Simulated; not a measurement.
C4H2Cd: results and run times by method

C4H2Cd has 7 atoms, and is taken here with a charge of −1 and with spin multiplicity 2. A run at the PBE0-D4/def2-TZVPD level (206 basis functions) needed 46 s, on 4 threads of an Arm Neoverse V1, building on an earlier run.

Neighbour distances: Cd–C 2.03 Å, C–C 1.23 Å, C–H 1.08 Å. Single points, run with an electronic-structure code. Settings: def2-TZVPD (206 functions); unrestricted; no search from other starts; core potential; started from an earlier run. Hardware for each run: 4 threads of an Arm Neoverse V1.

Method     Energy (hartree)  Wall time
PBE-D4     −321.10469        14 s
r²SCAN-D4  −321.26033        58 s
PBE0-D4    −321.09416        46 s

No ratio to PBE-D4 is drawn for r²SCAN-D4 or PBE0-D4, because of a start from an earlier run. The highest filled level lies above zero in at least one run, where the extra charge is then held only by the finite basis.

The PBE0-D4 run was launched with:
    dft run in.yaml --threads 4 --pin off --events-out ev --progress --plain --max-ram 3916MiB

Each time is the wall time of a single run on a shared host, where other jobs can slow it. The program was a development build of December 2026, and later builds may differ in speed. Results belong to these settings; their convergence is not shown here.
